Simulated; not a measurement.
# The cost of calculations on Sr3MgO4

The system is a crystal of composition Sr3MgO4. A run at the r²SCAN level (8 atoms, 6×6×6 k mesh) needed 9.7 s, on 2 threads of an Arm Neoverse V2. Every run below took under ten seconds.

Cell: 8 atoms, space group Pm-3m, edges of 5.005 Å, angles of 90°, 15.68 Å³ per atom. Single points with forces, stress and bands on a path, run with an electronic-structure code. Settings: a 6×6×6 k mesh; no spin polarisation. Hardware for each run: 2 threads of an Arm Neoverse V2.

| Method | Basis | Gap (eV) | Pressure (GPa) | Wall time |
| --- | --- | --- | --- | --- |
| PBE | PAW, 420 eV | 2.07 | 2.1 | 3.9 s |
| r²SCAN | PAW, 500 eV | 2.78 | 0.0 | 9.7 s |

No ratio is drawn from the two times, since the runs differ in settings.

The r²SCAN run was launched with `dft run input.yaml --threads 2 --pin off --max-ram 3686MiB --backend cpu --events-out ev --progress --plain --runs-dir out`.

Times are wall-clock times, each measured once on a host shared with other jobs, which makes it rough. The program was a development build of December 2026, and later builds may differ in speed. Gaps are read on the k mesh, which can miss the band edges. The results hold for the settings shown, and need not be converged.
